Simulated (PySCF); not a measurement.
What mPW1PW91 and B3LYP cost for C9H10F2

C9H10F2 (SMILES CC(F)(F)Cc1ccccc1) has 21 atoms, and is taken here as neutral and with spin multiplicity 1. A run at the B3LYP/def2-SVP level (204 basis functions) needed 18 s in PySCF, on 1 thread of an Arm Neoverse V1.

Neighbour distances: C–F 1.37 Å, C–C 1.38 to 1.53 Å, C–H 1.08 to 1.09 Å. NMR calculation, run with PySCF 2.14.0 (with in-house routines). Settings: pcSseg-1 (237 functions); density fitting; continuum solvent, dichloromethane. mPW1PW91 took 46 s on 1 thread of an Arm Neoverse V1. Result: mean C shielding 72.8 ppm, mean H shielding 26.66 ppm, HOMO–LUMO gap 6.98 eV.

The geometry is the same as above. Single point, computed with PySCF 2.14.0 (with in-house routines). Settings: def2-SVP (204 functions); density fitting; continuum solvent, dichloromethane. B3LYP took 18 s on 1 thread of an Arm Neoverse V1. Result: energy −548.28301 hartree, HOMO–LUMO gap 6.62 eV, dipole 2.59 D.

Times are wall-clock times, each measured once on a host shared with other jobs, which makes it rough. Results belong to these settings; their convergence is not shown here.
